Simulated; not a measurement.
Mg2Si at 10 levels of theory: results, times and hardware

Mg2Si has 3 atoms, and is taken here as neutral and with spin multiplicity 1. A run at the CCSD(T)/def2-TZVPP level (106 basis functions) finished in 4.1 s, on 4 threads of an Arm Neoverse V1, building on an earlier run. Every run below took under ten seconds.

Neighbour distances: Mg–Si 2.52 Å, Mg–Mg 3.52 Å. Single points, computed with an electronic-structure code. Settings: no search from other starts. Each run used 4 threads of an Arm Neoverse V1.

Method        Basis                       Energy (hartree)  Correlation energy (hartree)  HOMO–LUMO gap (eV)  Wall time  Notes
PBE-D4        def2-TZVP (101 functions)   −689.18887        –                             0.11                0.65 s     started from an earlier run
B97M-V        def2-TZVP (101 functions)   −689.40240        –                             0.28                2.6 s      started from an earlier run
r²SCAN-D4     def2-TZVP (101 functions)   −689.48303        –                             0.25                1.6 s      started from an earlier run
HF            6-31G (39 functions)        −687.98669        –                             –                   0.15 s
B3LYP-D4      def2-TZVP (101 functions)   −689.63311        –                             1.12                0.90 s     started from an earlier run
BHLYP-D4      def2-TZVP (101 functions)   −689.56386        –                             2.72                1.6 s      started from an earlier run
CAM-B3LYP-D4  def2-TZVP (101 functions)   −689.55671        –                             3.31                1.7 s      started from an earlier run
MP2           def2-TZVP (101 functions)   −688.55472        −0.50868                      –                   0.65 s     7 frozen orbitals; started from an earlier run
RPA@PBE       def2-TZVP (101 functions)   −688.83356        −0.81174                      –                   1.9 s      7 frozen orbitals; started from an earlier run
CCSD(T)       def2-TZVPP (106 functions)  −688.60188        −0.55582                      –                   4.1 s      7 frozen orbitals; started from an earlier run

No ratio to PBE-D4/def2-TZVP is drawn for the higher levels, because of different settings or a start from an earlier run.

The CCSD(T)/def2-TZVPP run was launched with:
    dft run in.yaml --threads 4 --pin off --events-out ev --progress --plain --max-ram 3916MiB

Times are wall-clock times, each measured once on a host shared with other jobs, which makes it rough. The times of the program are those of a development build of December 2026. Results belong to these settings; their convergence is not shown here.
